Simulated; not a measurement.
# How long does CCSD(T) take for CH3LiMg?

CH3LiMg has 6 atoms, and is taken here as neutral and with spin multiplicity 1. A run at the CCSD(T)/def2-TZVPP level (124 basis functions) finished in 9.0 s, on 2 threads of an Arm Neoverse V1. Every run below took under ten seconds.

Neighbour distances: Li–Mg 3.33 Å, Li–C 1.97 Å, C–H 1.10 Å. Single points, computed with an electronic-structure code. Settings: def2-TZVPP (124 functions). Each one ran with 2 threads of an Arm Neoverse V1.

| Method | Energy (hartree) | Correlation energy (hartree) | HOMO–LUMO gap (eV) | Wall time | Notes |
| --- | --- | --- | --- | --- | --- |
| PBE-D4 | −247.27660 | – | – | 1.0 s |  |
| r²SCAN-D4 | −247.41484 | – | – | 2.0 s |  |
| B3LYP-D4 | −247.52503 | – | – | 1.2 s |  |
| PBE0-D4 | −247.30475 | – | 2.57 | 1.1 s |  |
| ωB97M-V | −247.43623 | – | – | 5.0 s |  |
| CCSD(T) | −247.11618 | −0.47012 | – | 9.0 s | 2 frozen orbitals |

With matching settings and hardware, r²SCAN-D4 took about 2.0 times as long as PBE-D4, ωB97M-V about 5.0 times and CCSD(T) about 9.0 times.

The CCSD(T) run was launched with `dft run in.yaml --threads 2 --pin off --events-out ev --progress --plain --max-ram 4352MiB`.

Each time is the wall time of a single run on a host shared with other jobs, which makes it rough. The program was a development build of December 2026, and later builds may differ in speed. Unless noted, its times include a search for a lower state from other starts. Results belong to these settings; their convergence is not shown here.
